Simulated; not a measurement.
# C2H2FGaMg: results and run times by method

C2H2FGaMg has 7 atoms, and is taken here as neutral and with spin multiplicity 1. A run at the r²SCAN-D4/def2-SVP level (102 basis functions) needed 1.7 s, on 2 threads of an Arm Neoverse V2. Every run below took under ten seconds.

Neighbour distances include: Ga–F 2.02 Å, Mg–F 1.96 Å, Mg–C 2.11 Å, C–C 1.22 Å. Single points, computed with an electronic-structure code. Each run used 2 threads of an Arm Neoverse V2.

| Method | Basis | Energy (hartree) | Wall time | Notes |
| --- | --- | --- | --- | --- |
| r²SCAN-D4 | def2-SVP (102 functions) | −2301.62322 | 1.7 s | no search from other starts |
| HF | STO-3G (44 functions) | −2271.92206 | 0.89 s |  |

No cost ratio is given, since the runs differ in settings.

The r²SCAN-D4/def2-SVP run was launched with `dft run input.yaml --threads 2 --pin off --max-ram 4350MiB --events-out events.jsonl --progress --plain --runs-dir runs`.

Times are wall-clock times, each measured once on a host shared with other jobs, which makes it rough. The program was a development build of December 2026, and later builds may differ in speed. Unless noted, its times include a search for a lower state from other starts. Results belong to these settings; their convergence is not shown here.
